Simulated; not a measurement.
# The cost of calculations on CH2FIn2

CH2FIn2 has 6 atoms, and is taken here as neutral and with spin multiplicity 2. A run at the CCSD(T)/def2-SVP level (90 basis functions) took 41 s, on 2 threads of an Arm Neoverse V2.

Neighbour distances: In–In 3.26 Å, In–F 2.14 to 2.34 Å, In–C 2.21 Å, C–H 1.10 Å. Single points, computed with an electronic-structure code. Settings: unrestricted; core potential. Hardware for each run: 2 threads of an Arm Neoverse V2.
- PBE0 (def2-TZVPD, 207 functions; also forces): 16 s; energy −519.34779 hartree, dipole 2.99 D
- MP2 (def2-TZVPP, 190 functions; 10 frozen orbitals): 41 s; energy −517.92101 hartree, correlation energy −0.94622 hartree
- CCSD(T) (def2-SVP, 90 functions; 10 frozen orbitals): 41 s; energy −517.29343 hartree, correlation energy −0.49942 hartree

No ratio to PBE0/def2-TZVPD is drawn for MP2/def2-TZVPP or CCSD(T)/def2-SVP, since the runs differ in settings.

The CCSD(T)/def2-SVP run was launched with `dft run input.yaml --threads 2 --pin off --max-ram 4350MiB --events-out events.jsonl --progress --plain --runs-dir runs`.

Times are wall-clock times, each measured once on a shared host, where other jobs can slow it. The times of the program are those of a development build of December 2026. Unless noted, its times include a search for a lower state from other starts. Results belong to these settings; their convergence is not shown here.
